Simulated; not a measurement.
# Timings for LiZr31O64: PBEsol and HSE06

The system is a supercell of composition LiZr31O64 with a charge of −3 per cell. A relaxation of the atoms at the HSE06 level (96 atoms, 1×1×1 shifted k mesh) took 92 s, on one NVIDIA GB300 GPU and 8 threads of an Arm Neoverse V2. Every run below took under five minutes.

Starting cell: 96 atoms, edges of 10.256, 10.423 and 10.590 Å, angles of 90°, 99.6° and 90°, 11.63 Å³ per atom. Relaxation of the atoms, computed with an electronic-structure code. Further output: populations and analysis of states. Settings: plane waves to 420 eV with PAW; a 1×1×1 shifted k mesh; no spin polarisation; symmetry off. HSE06 took 92 s on one NVIDIA GB300 GPU and 8 threads of an Arm Neoverse V2. Result: gap 5.44 eV.

Starting cell: 96 atoms, edges of 10.256, 10.423 and 10.590 Å, angles of 90°, 99.6° and 90°, 11.63 Å³ per atom. Its atoms' positions may differ from those above. Relaxation of the atoms, run with an electronic-structure code. Further output: populations. Settings: plane waves to 420 eV with PAW; a 1×1×1 shifted k mesh; no spin polarisation; symmetry off. PBEsol took 6.6 s on one NVIDIA GB200 GPU and 8 threads of an Arm Neoverse V2. Result: gap 3.76 eV.

The HSE06 run was launched with `dft run in.yaml --threads 8 --pin off --max-ram 118750MiB --runs-dir r --events-out ev --progress --plain --backend cuda --devices 0,`.

Each time is the wall time of a single run on a shared host, where other jobs can slow it. Other jobs may have used the GPU too. The program was a development build of December 2026, and later builds may differ in speed. Gaps lie between the cell's highest filled and lowest empty level on the k mesh. Results belong to these settings; their convergence is not shown here.
